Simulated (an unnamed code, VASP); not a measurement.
How long does r²SCAN take for CaScBr5?

The system is a crystal of composition CaScBr5. A relaxation of cell and atoms at the r²SCAN+rVV10 level (7 atoms, 6×6×6 k mesh) took 2.4 h in VASP, with 1 MPI rank on an Intel Xeon.

Starting cell: 7 atoms, space group Immm, edges of 7.507 Å, angles of 140.2°, 106.6° and 86.9°, 35.71 Å³ per atom. Relaxation of cell and atoms, run with VASP 6.6.1. Settings: plane waves to 600 eV with PAW (Br, Ca_sv, Sc_sv); a 6×6×6 k mesh; no spin polarisation. r²SCAN+rVV10 took 2.4 h with 1 MPI rank on an Intel Xeon. Result: relaxed volume 36.21 Å³/atom, gap 2.40 eV.

The time of r²SCAN+rVV10 includes a first step with PBE, which took 9.4 min.

Starting cell: 7 atoms, space group P1, edges of 7.425, 7.561 and 7.510 Å, angles of 140.6°, 105.8° and 87.5°, 35.38 Å³ per atom. Relaxation of cell and atoms, computed with the unnamed code. Settings: plane waves to 420 eV with PAW; a 4×4×4 k mesh; no spin polarisation; PBEsol. Result: relaxed volume 31.90 Å³/atom, gap 2.61 eV.

Each step of the r²SCAN+rVV10 run was launched with:
    mpirun -np 1 vasp_std > vasp.out

Each time is the wall time of a single run on a shared host, where other jobs can slow it. The unnamed code was a development build of December 2026. Gaps are read on the k mesh, which can miss the band edges. The results hold for the settings shown, and need not be converged.
